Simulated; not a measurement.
# The cost of calculations on C3CoNO3S

C3CoNO3S has 9 atoms, and is taken here with a charge of +1 and with spin multiplicity 2. A run at the PBE0-D4/def2-TZVP level (299 basis functions) needed 2.0 min, on 4 threads of an Arm Neoverse V2.

Neighbour distances include: Co–N 1.63 Å, Co–C 1.76 to 1.80 Å, C–S 1.54 Å, N–O 1.14 Å. Single points, run with an electronic-structure code. Settings: def2-TZVP (299 functions); unrestricted; no search from other starts. Each run used 4 threads of an Arm Neoverse V2.

| Method | Energy (hartree) | Wall time | Notes |
| --- | --- | --- | --- |
| PBE-D4 | −2174.82854 | 26 s | started from an earlier run |
| r²SCAN-D4 | −2175.37569 | 1.7 min | started from an earlier run |
| PBE0-D4 | −2174.74699 | 2.0 min |  |

No ratio to PBE-D4 is drawn for r²SCAN-D4 or PBE0-D4, because of different settings or a start from an earlier run. ⟨S²⟩ of the unrestricted determinant reaches 0.94, against 0.75 for a pure spin state.

The PBE0-D4 run was launched with `dft run in.yaml --threads 4 --pin off --events-out ev --progress --plain --max-ram 4787MiB`.

Each time is the wall time of a single run on a shared host, where other jobs can slow it. The program was a development build of December 2026, and later builds may differ in speed. Results belong to these settings; their convergence is not shown here.
